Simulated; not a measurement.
CH6BClGe at 2 levels of theory: results, times and hardware

CH6BClGe has 10 atoms, and is taken here with a charge of −1 and with spin multiplicity 2. A run at the r²SCANh-D3(BJ)-ATM/def2-SVPD level (153 basis functions) needed 9.0 s, on 4 threads of an Arm Neoverse V1.

Neighbour distances: B–Ge 1.81 Å, B–Cl 1.63 Å, Ge–H 1.55 to 1.70 Å, C–H 0.79 to 1.30 Å. No bond of normal length joins CH3 and BGeH3Cl, which come within 2.04 Å. The geometry need not be a minimum. Single point with forces, run with an electronic-structure code. Settings: def2-SVPD (153 functions); unrestricted. r²SCANh-D3(BJ)-ATM took 9.0 s on 4 threads of an Arm Neoverse V1. Result: energy −2603.05674 hartree.

Another geometry was used too. Neighbour distances include: B–Ge 2.15 Å, B–Cl 1.86 Å, B–C 1.48 Å, Ge–H 1.41 to 1.63 Å. The geometry need not be a minimum. Single point, run with an electronic-structure code. Settings: x2c-TZVPPall (236 functions); unrestricted; density fitting. revPBE-D3(BJ) took 3.7 s on 4 threads of an Arm Neoverse V1. Result: energy −2626.83017 hartree.

The r²SCANh-D3(BJ)-ATM/def2-SVPD run was launched with:
    dft run in.yaml --threads 4 --pin off --events-out ev --progress --plain --max-ram 10444MiB

Times are wall-clock times, each measured once on a shared host, where other jobs can slow it. The times of the program are those of a development build of December 2026. Unless noted, its times include a search for a lower state from other starts. The results hold for the settings shown, and need not be converged.
